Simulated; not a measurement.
# C5H9NO: results and run times by method

C5H9NO (SMILES CC1(NC=O)CC1) has 16 atoms, and is taken here as neutral and with spin multiplicity 1. A run at the r²SCAN-D4/def2-SVP level (143 basis functions) took 1.9 s, on 4 threads of an Arm Neoverse V1. Every run below took under ten seconds.

Neighbour distances include: C–O 1.21 Å, C–N 1.35 to 1.44 Å, C–C 1.50 to 1.51 Å, N–H 1.01 Å. Single points, run with an electronic-structure code. Hardware for each run: 4 threads of an Arm Neoverse V1.

| Method | Basis | Energy (hartree) | Wall time | Notes |
| --- | --- | --- | --- | --- |
| r²SCAN-D4 | def2-SVP (143 functions) | −325.47882 | 1.9 s | no search from other starts |
| HF | STO-3G (44 functions) | −319.78938 | 0.18 s |  |

No cost ratio is given, since the runs differ in settings.

The r²SCAN-D4/def2-SVP run was launched with `dft run input.yaml --threads 4 --pin off --max-ram 7830MiB --events-out events.jsonl --progress --plain --runs-dir runs`.

Each time is the wall time of a single run on a shared host, where other jobs can slow it. The program was a development build of December 2026, and later builds may differ in speed. Unless noted, its times include a search for a lower state from other starts. The results hold for the settings shown, and need not be converged.
